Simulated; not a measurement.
# C3H10OZr: results and run times by method

C3H10OZr (SMILES [CH3][Zr]([CH3])([CH3])[OH]) has 15 atoms, and is taken here as neutral and with spin multiplicity 1. A run at the CCSD(T)/def2-TZVPP level (320 basis functions) took 11 s, on one NVIDIA H100 GPU and 2 threads of an AMD EPYC 7R13 (Zen 3).

Neighbour distances: Zr–O 1.91 Å, Zr–C 2.23 Å, O–H 0.95 Å, C–H 1.09 to 1.10 Å. Single points, computed with an electronic-structure code. Settings: core potential. Hardware for each run: one NVIDIA H100 GPU and 2 threads of an AMD EPYC 7R13 (Zen 3).

| Method | Basis | Energy (hartree) | Correlation energy (hartree) | HOMO–LUMO gap (eV) | Dipole (D) | Wall time | Notes |
| --- | --- | --- | --- | --- | --- | --- | --- |
| LDA | def2-TZVPP (320 functions) | −240.94057 | – | 4.29 | – | 8.0 s |  |
| BLYP-D4 | def2-TZVPP (320 functions) | −242.66623 | – | 4.39 | – | 6.0 s |  |
| B97M-V | def2-TZVPP (320 functions) | −242.75457 | – | 5.05 | – | 7.0 s |  |
| r²SCAN-D4 | def2-TZVPP (320 functions) | −242.67421 | – | 4.96 | 1.28 | 6.5 s | also forces |
| HSE06-D4 | def2-TZVPP (320 functions) | −242.50711 | – | 5.92 | – | 11 s |  |
| PBE0-D4 | def2-TZVPP (320 functions) | −242.52030 | – | 6.71 | – | 7.0 s |  |
| ωB97X-V | def2-TZVPP (320 functions) | −242.66663 | – | 11.09 | – | 4.8 s |  |
| PBE-QIDH | def2-TZVPP (320 functions) | −242.42704 | – | – | – | 6.0 s | 4 frozen orbitals |
| MP2 | def2-QZVPP (609 functions) | −242.22419 | −1.24948 | – | – | 13 s | 4 frozen orbitals |
| RPA@PBE | def2-TZVPP (320 functions) | −242.74332 | −1.85078 | – | – | 9.5 s | 4 frozen orbitals |
| CCSD(T) | def2-TZVPP (320 functions) | −242.19726 | −1.23643 | – | – | 11 s | 4 frozen orbitals |

No ratio to LDA/def2-TZVPP is drawn for the higher levels, because of different settings or a GPU on a shared host.

The CCSD(T)/def2-TZVPP run was launched with `dft run in.yaml --threads 2 --pin off --events-out ev --progress --plain --max-ram 32768MiB --backend cuda --devices 0, --max-vram 18GiB`.

Times are wall-clock times, each measured once on a shared host, where other jobs can slow it. Other jobs may have used the GPU too. The program was a development build of December 2026, and later builds may differ in speed. Unless noted, its times include a search for a lower state from other starts. The results hold for the settings shown, and need not be converged.
